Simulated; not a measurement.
# Timings for C4H6OSeSi: r²SCAN, CCSD(T) and more

C4H6OSeSi (SMILES Oc1cc([SiH3])c[se]1) has 13 atoms, and is taken here as neutral and with spin multiplicity 1. A run at the CCSD(T)/def2-SVP level (150 basis functions) needed 1.7 min, on 2 threads of an Arm Neoverse V1. Every run below took under five minutes.

Neighbour distances include: C–Se 1.87 to 1.89 Å, Si–C 1.87 Å, C–O 1.35 Å, C–C 1.37 to 1.44 Å. Single points, computed with an electronic-structure code. Each one ran with 2 threads of an Arm Neoverse V1.

| Method | Basis | Energy (hartree) | Correlation energy (hartree) | Wall time | Notes |
| --- | --- | --- | --- | --- | --- |
| MP2 | def2-TZVPP (329 functions) | −2919.93404 | −1.27242 | 28 s | 19 frozen orbitals |
| CCSD(T) | def2-SVP (150 functions) | −2919.12366 | −1.12764 | 1.7 min | 19 frozen orbitals |

No cost ratio is given, since the runs differ in settings.

Another geometry was used too. Neighbour distances include: C–Se 1.87 to 1.89 Å, Si–C 1.88 Å, C–O 1.35 Å, C–C 1.36 to 1.42 Å. Single point, run with an electronic-structure code. Settings: def2-SVP (150 functions); no search from other starts. r²SCAN-D4 took 5.1 s on 2 threads of an Arm Neoverse V1. Result: energy −2921.55986 hartree, HOMO–LUMO gap 4.23 eV.

The CCSD(T)/def2-SVP run was launched with `dft run input.yaml --threads 2 --pin off --max-ram 5220MiB --events-out events.jsonl --progress --plain --runs-dir runs`.

Times are wall-clock times, each measured once on a shared host, where other jobs can slow it. The program was a development build of December 2026, and later builds may differ in speed. Unless noted, its times include a search for a lower state from other starts. The results hold for the settings shown, and need not be converged.
